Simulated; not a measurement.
# C6H6SSi: results and run times by method

C6H6SSi (SMILES C#CC1=CC=C[SiH]1S) has 14 atoms, and is taken here as neutral and with spin multiplicity 1. A run at the CCSD(T)/def2-SVP level (150 basis functions) needed 49 s, on 2 threads of an Intel Xeon Platinum 8259CL (Cascade Lake). Every run below took under a minute.

Neighbour distances include: Si–S 2.16 Å, Si–C 1.88 to 1.91 Å, C–C 1.23 to 1.48 Å, S–H 1.36 Å. Single points, run with an electronic-structure code. Each one ran with 2 threads of an Intel Xeon Platinum 8259CL (Cascade Lake).
- MP2 (def2-TZVPP, 354 functions; 16 frozen orbitals): 30 s; energy −918.42371 hartree, correlation energy −1.21909 hartree
- CCSD(T) (def2-SVP, 150 functions; 16 frozen orbitals): 49 s; energy −917.80798 hartree, correlation energy −1.09810 hartree

No cost ratio is given, since the runs differ in settings.

Another geometry was used too. Neighbour distances include: Si–S 2.16 Å, Si–C 1.88 to 1.90 Å, C–C 1.20 to 1.45 Å, S–H 1.32 Å. Single point, computed with an electronic-structure code. Settings: def2-SVP (150 functions); no search from other starts. r²SCAN-D4 took 3.6 s on 2 threads of an Intel Xeon Platinum 8259CL (Cascade Lake). Result: energy −919.28698 hartree, HOMO–LUMO gap 2.70 eV.

The CCSD(T)/def2-SVP run was launched with `dft run input.yaml --threads 2 --pin off --max-ram 5220MiB --events-out events.jsonl --progress --plain --runs-dir runs`.

Each time is the wall time of a single run on a shared host, where other jobs can slow it. The times of the program are those of a development build of December 2026. Unless noted, its times include a search for a lower state from other starts. The results hold for the settings shown, and need not be converged.
